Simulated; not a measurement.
# What HF and r²SCAN cost for CH4F2NSi

CH4F2NSi (SMILES F.[NH][C][SiH2]F) has 9 atoms, and is taken here as neutral and with spin multiplicity 2. A run at the r²SCAN-D4/def2-SVP level (94 basis functions) needed 1.5 s, on 2 threads of an Intel Xeon 6975P-C (Granite Rapids).

Neighbour distances include: Si–F 1.61 Å, Si–C 1.86 Å, C–N 1.23 Å, Si–H 1.45 Å. No bond of normal length joins CH3FNSi and HF, which come within 1.55 Å. Single points, run with an electronic-structure code. Settings: unrestricted. Each run used 2 threads of an Intel Xeon 6975P-C (Granite Rapids).
- r²SCAN-D4 (def2-SVP, 94 functions; no search from other starts): 1.5 s; energy −583.92963 hartree
- HF (STO-3G, 33 functions): 0.16 s; energy −575.02999 hartree

No ratio is drawn from the two times, since the runs differ in settings. ⟨S²⟩ of the unrestricted determinant reaches 0.93, against 0.75 for a pure spin state.

The r²SCAN-D4/def2-SVP run was launched with `dft run input.yaml --threads 2 --pin off --max-ram 4350MiB --events-out events.jsonl --progress --plain --runs-dir runs`.

Times are wall-clock times, each measured once on a shared host, where other jobs can slow it. The program was a development build of December 2026, and later builds may differ in speed. Unless noted, its times include a search for a lower state from other starts. The results hold for the settings shown, and need not be converged.
